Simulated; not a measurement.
# CH3AlOZn: results and run times by method

CH3AlOZn has 7 atoms, and is taken here as neutral and with spin multiplicity 1. A run at the CCSD(T)/def2-TZVPP level (210 basis functions) needed 74 s, on 4 threads of an Arm Neoverse V1. Every run below took under five minutes.

Neighbour distances include: Zn–Al 2.77 Å, Al–O 1.73 Å, Al–C 1.90 Å, C–O 1.46 Å. Single points, run with an electronic-structure code. Hardware for each run: 4 threads of an Arm Neoverse V1.

| Method | Basis | Energy (hartree) | Correlation energy (hartree) | HOMO–LUMO gap (eV) | Dipole (D) | Wall time | Notes |
| --- | --- | --- | --- | --- | --- | --- | --- |
| LDA | def2-TZVPP (210 functions) | −2132.13314 | – | 2.01 | – | 1.3 s |  |
| revPBE-D4 | def2-TZVPP (210 functions) | −2136.79797 | – | 2.03 | – | 2.0 s |  |
| B97M-V | def2-TZVPP (210 functions) | −2136.54874 | – | 2.27 | – | 9.5 s |  |
| r²SCAN-D4 | def2-TZVPP (210 functions) | −2136.87821 | – | 2.26 | 3.24 | 5.0 s | also forces |
| HSE06-D4 | def2-TZVPP (210 functions) | −2136.47882 | – | 2.97 | – | 4.1 s |  |
| PBE0-D4 | def2-TZVPP (210 functions) | −2136.49209 | – | 3.72 | – | 3.7 s |  |
| ωB97X-V | def2-TZVPP (210 functions) | −2136.72561 | – | 7.71 | – | 8.0 s |  |
| PBE-QIDH | def2-TZVPP (210 functions) | −2136.12609 | – | – | – | 6.5 s | 16 frozen orbitals |
| MP2 | def2-QZVPP (374 functions) | −2135.31589 | −1.05893 | – | – | 18 s | 16 frozen orbitals |
| RPA@PBE | def2-TZVPP (210 functions) | −2135.55221 | −1.42363 | – | – | 4.4 s | 16 frozen orbitals |
| CCSD(T) | def2-TZVPP (210 functions) | −2135.20172 | −0.99783 | – | – | 74 s | 16 frozen orbitals |

On like hardware and at like settings, PBE-QIDH/def2-TZVPP took about 5.2 times as long as LDA/def2-TZVPP, RPA@PBE/def2-TZVPP about 3.5 times and CCSD(T)/def2-TZVPP about 59 times. No ratio to LDA/def2-TZVPP is drawn for r²SCAN-D4/def2-TZVPP or MP2/def2-QZVPP, since the runs differ in settings.

The CCSD(T)/def2-TZVPP run was launched with `dft run in.yaml --threads 4 --pin off --events-out ev --progress --plain --max-ram 10444MiB`.

Each time is the wall time of a single run on a host shared with other jobs, which makes it rough. The program was a development build of December 2026, and later builds may differ in speed. Unless noted, its times include a search for a lower state from other starts. Results belong to these settings; their convergence is not shown here.
